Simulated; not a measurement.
Timings for In2H2O4: PBE, CCSD(T) and more

In2H2O4 has 8 atoms, and is taken here as neutral and with spin multiplicity 1. A run at the CCSD(T)/def2-SVP level (118 basis functions) took 17 s, on 4 threads of an Intel Xeon Platinum 8259CL (Cascade Lake), building on an earlier run.

Neighbour distances: In–O 1.88 to 2.33 Å, O–O 1.45 Å, O–H 0.97 Å. Single points, run with an electronic-structure code. Settings: no search from other starts. Each run used 4 threads of an Intel Xeon Platinum 8259CL (Cascade Lake).

Method     Basis                      Energy (hartree)  Correlation energy (hartree)  HOMO–LUMO gap (eV)  Dipole (D)  Wall time  Notes
PBE-D4     def2-TZVP (236 functions)  −682.18783        –                             2.15                6.98        3.1 s      core potential; started from an earlier run; also forces
r²SCAN-D4  def2-TZVP (236 functions)  −682.46855        –                             2.60                –           4.0 s      core potential; started from an earlier run
HF         STO-3G (76 functions)      −11662.20151      –                             10.34               –           1.2 s
LC-ωPBE    def2-TZVP (236 functions)  −682.31887        –                             8.95                –           3.6 s      core potential; started from an earlier run
PBE0-D4    def2-TZVP (236 functions)  −682.14470        –                             4.41                –           4.8 s      core potential; started from an earlier run
ωB97M-V    def2-TZVP (236 functions)  −682.27703        –                             8.33                –           10 s       core potential; started from an earlier run
MP2        def2-TZVP (236 functions)  −680.62332        −1.53917                      –                   –           6.5 s      12 frozen orbitals; core potential; started from an earlier run
CCSD(T)    def2-SVP (118 functions)   −679.67331        −0.98443                      –                   –           17 s       12 frozen orbitals; core potential; started from an earlier run

No ratio to PBE-D4/def2-TZVP is drawn for the higher levels, since the runs differ in settings.

The CCSD(T)/def2-SVP run was launched with:
    dft run in.yaml --threads 4 --pin off --events-out ev --progress --plain --max-ram 4787MiB

Times are wall-clock times, each measured once on a host shared with other jobs, which makes it rough. The program was a development build of December 2026, and later builds may differ in speed. The results hold for the settings shown, and need not be converged.
